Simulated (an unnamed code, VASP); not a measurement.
# Pb2O2Br: results and run times by method

The system is a crystal of composition Pb2O2Br. A run at the HSE06 level (5 atoms, 3×3×3 k mesh) finished in 16 min in VASP, with 1 MPI rank on an Intel Xeon Platinum 8559C (Emerald Rapids).

Starting cell: 5 atoms, space group I4/mmm, edges of 3.934, 3.934 and 7.107 Å, angles of 73.9°, 73.9° and 90°, 20.24 Å³ per atom. Relaxation of cell and atoms, run with the unnamed code. Further output: DOS, Bader charges, populations and fields on a grid. Settings: plane waves to 500 eV with PAW; a 7×7×7 k mesh; no spin polarisation; started from an earlier run; r²SCAN. Result: relaxed volume 20.79 Å³/atom, no gap.

Another cell: 5 atoms, space group I4/mmm, edges of 4.030, 4.030 and 7.280 Å, angles of 73.9°, 73.9° and 90°, 21.76 Å³ per atom. Single point with forces and stress, run with VASP 6.6.1. Settings: plane waves to 520 eV with PAW (Br, O, Pb_d); a 3×3×3 k mesh; no spin polarisation. HSE06 took 16 min with 1 MPI rank on an Intel Xeon Platinum 8559C (Emerald Rapids). Result: no gap, pressure −6.5 GPa, largest force 2.185 eV/Å.

The forces show that the atoms are well away from equilibrium. The time of HSE06 includes a first step with PBE, which took 17 s.

Each step of the HSE06 run was launched with `mpirun -np 1 vasp_std > vasp.out`.

Times are wall-clock times, each measured once on a host shared with other jobs, which makes it rough. The unnamed code was a development build of December 2026. The 3×3×3 mesh is coarse, and a denser one would cost more. The results hold for the settings shown, and need not be converged.
